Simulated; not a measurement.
# CH3Al2Si at 2 levels of theory: results, times and hardware

CH3Al2Si has 7 atoms, and is taken here as neutral and with spin multiplicity 2. A run at the r²SCAN-D4/def2-SVP level (83 basis functions) finished in 3.6 s, on 1 thread of an Intel Xeon 6975P-C (Granite Rapids).

Neighbour distances include: Al–Si 2.48 to 2.82 Å, Al–Al 2.61 Å, Si–C 1.80 Å, Al–C 1.95 Å. Single points, run with an electronic-structure code. Settings: unrestricted. Hardware for each run: 1 thread of an Intel Xeon 6975P-C (Granite Rapids).

| Method | Basis | Energy (hartree) | Wall time | Notes |
| --- | --- | --- | --- | --- |
| r²SCAN-D4 | def2-SVP (83 functions) | −813.76763 | 3.6 s | no search from other starts |
| HF | STO-3G (35 functions) | −802.59371 | 1.1 s |  |

No cost ratio is given, since the runs differ in settings. ⟨S²⟩ of the unrestricted determinant reaches 1.48, against 0.75 for a pure spin state.

The r²SCAN-D4/def2-SVP run was launched with `dft run input.yaml --threads 1 --pin off --max-ram 2610MiB --events-out events.jsonl --progress --plain --runs-dir runs`.

Times are wall-clock times, each measured once on a host shared with other jobs, which makes it rough. The times of the program are those of a development build of December 2026. Unless noted, its times include a search for a lower state from other starts. The results hold for the settings shown, and need not be converged.
